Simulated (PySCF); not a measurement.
# Timings for C4H4BFS: LDA, PBE0 and more

C4H4BFS (SMILES FBc1cccs1) has 11 atoms, and is taken here as neutral and with spin multiplicity 1. An NMR calculation at the PBE0/pcSseg-1 level (146 basis functions) finished in 20 s in PySCF, on 1 thread of an Arm Neoverse N1.

Neighbour distances include: C–S 1.70 to 1.73 Å, B–F 1.33 Å, C–C 1.38 to 1.41 Å, B–C 1.53 Å. NMR calculations, run with PySCF 2.14.0 (with in-house routines). Settings: pcSseg-1 (146 functions); density fitting. Each run used 1 thread of an Arm Neoverse N1.

| Method | Mean C shielding (ppm) | Mean H shielding (ppm) | HOMO–LUMO gap (eV) | Wall time |
| --- | --- | --- | --- | --- |
| LDA | 34.8 | 23.64 | 3.81 | 22 s |
| BLYP | 34.5 | 24.38 | 3.79 | 27 s |
| BHandHLYP | 38.1 | 24.34 | 7.40 | 18 s |
| LC-ωPBE | 40.5 | 24.12 | 10.21 | 34 s |
| PBE0 | 41.8 | 24.10 | 5.64 | 20 s |

With matching settings and hardware, PBE0 took about 0.89 times as long as LDA. A ratio under one can come from fewer iterations or a quieter host.

Times are wall-clock times, each measured once on a host shared with other jobs, which makes it rough. The results hold for the settings shown, and need not be converged.
